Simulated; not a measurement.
# Timings for GeNH4O: r²SCAN, CCSD(T) and more

GeNH4O (SMILES [NH2+]=[Ge-][OH2+]) has 7 atoms, and is taken here with a charge of +1 and with spin multiplicity 1. A run at the CCSD(T)/def2-TZVP level (134 basis functions) took 53 s, on 1 thread of an Intel Xeon at 2.5 GHz (Skylake/Cascade Lake). Every run below took under a minute.

Neighbour distances: Ge–O 2.09 Å, Ge–N 1.78 Å, O–H 0.97 Å, N–H 1.02 Å. Single points, computed with an electronic-structure code. Each one ran with 1 thread of an Intel Xeon at 2.5 GHz (Skylake/Cascade Lake).
- PBE0 (def2-TZVPD, 167 functions; also forces): 13 s; energy −2208.81022 hartree, HOMO–LUMO gap 6.63 eV
- CCSD(T) (def2-TZVP, 134 functions; 11 frozen orbitals): 53 s; energy −2207.57287 hartree, correlation energy −0.71115 hartree

No cost ratio is given, since the runs differ in settings.

Another geometry was used too. Neighbour distances: Ge–O 2.18 Å, Ge–N 1.77 Å, O–H 0.97 Å, N–H 1.02 Å. Single point, computed with an electronic-structure code. Settings: def2-SVP (80 functions); no search from other starts. r²SCAN-D4 took 3.3 s on 1 thread of an Intel Xeon at 2.5 GHz (Skylake/Cascade Lake). Result: energy −2208.71780 hartree.

The CCSD(T)/def2-TZVP run was launched with `dft run input.yaml --threads 1 --pin off --max-ram 2610MiB --events-out events.jsonl --progress --plain --runs-dir runs`.

Each time is the wall time of a single run on a shared host, where other jobs can slow it. The program was a development build of December 2026, and later builds may differ in speed. Unless noted, its times include a search for a lower state from other starts. Results belong to these settings; their convergence is not shown here.
